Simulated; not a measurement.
# CH10NPSi2 at 2 levels of theory: results, times and hardware

CH10NPSi2 (SMILES CN[SiH2]P[SiH3]) has 15 atoms, and is taken here as neutral and with spin multiplicity 1. A run at the r²SCAN-D4/def2-SVP level (132 basis functions) took 2.5 s, on 2 threads of an Intel Xeon at 2.7 GHz.

Neighbour distances include: Si–P 2.23 to 2.25 Å, Si–N 1.72 Å, C–N 1.45 Å, P–H 1.38 Å. Single points, computed with an electronic-structure code. Hardware for each run: 2 threads of an Intel Xeon at 2.7 GHz.

| Method | Basis | Energy (hartree) | Wall time | Notes |
| --- | --- | --- | --- | --- |
| r²SCAN-D4 | def2-SVP (132 functions) | −1018.73005 | 2.5 s | no search from other starts |
| HF | STO-3G (47 functions) | −1005.12405 | 0.43 s |  |

No cost ratio is given, since the runs differ in settings.

The r²SCAN-D4/def2-SVP run was launched with `dft run input.yaml --threads 2 --pin off --max-ram 5220MiB --events-out events.jsonl --progress --plain --runs-dir runs`.

Times are wall-clock times, each measured once on a shared host, where other jobs can slow it. The times of the program are those of a development build of December 2026. Unless noted, its times include a search for a lower state from other starts. The results hold for the settings shown, and need not be converged.
